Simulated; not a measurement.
# The cost of calculations on Ta2F

The system is a periodic cell of composition Ta2F. A run at the r²SCAN level (6 atoms, 12×12×4 k mesh) took 3.6 min, on 1 thread of an Intel Xeon 6975P-C (Granite Rapids). Every run below took under five minutes.

Cell: 6 atoms, space group P-1, edges of 2.890, 2.890 and 13.472 Å, angles of 85.9°, 88.7° and 66.6°, 17.17 Å³ per atom. Single points with forces, stress, bands on a path, DOS, Bader charges, populations and fields on a grid, computed with an electronic-structure code. Settings: a 12×12×4 k mesh; no spin polarisation. Hardware for each run: 1 thread of an Intel Xeon 6975P-C (Granite Rapids).

| Method | Basis | Gap (eV) | Pressure (GPa) | Largest force (eV/Å) | Wall time |
| --- | --- | --- | --- | --- | --- |
| PBE | PAW, 420 eV | none | 0.0 | 0.003 | 2.4 min |
| r²SCAN | PAW, 500 eV | none | −3.2 | 0.332 | 3.6 min |

No cost ratio is given, since the runs differ in settings.

The r²SCAN run was launched with `dft run input.yaml --threads 1 --pin off --max-ram 2560MiB --backend cpu --events-out ev --progress --plain --runs-dir out`.

Each time is the wall time of a single run on a shared host, where other jobs can slow it. The program was a development build of December 2026, and later builds may differ in speed. Results belong to these settings; their convergence is not shown here.
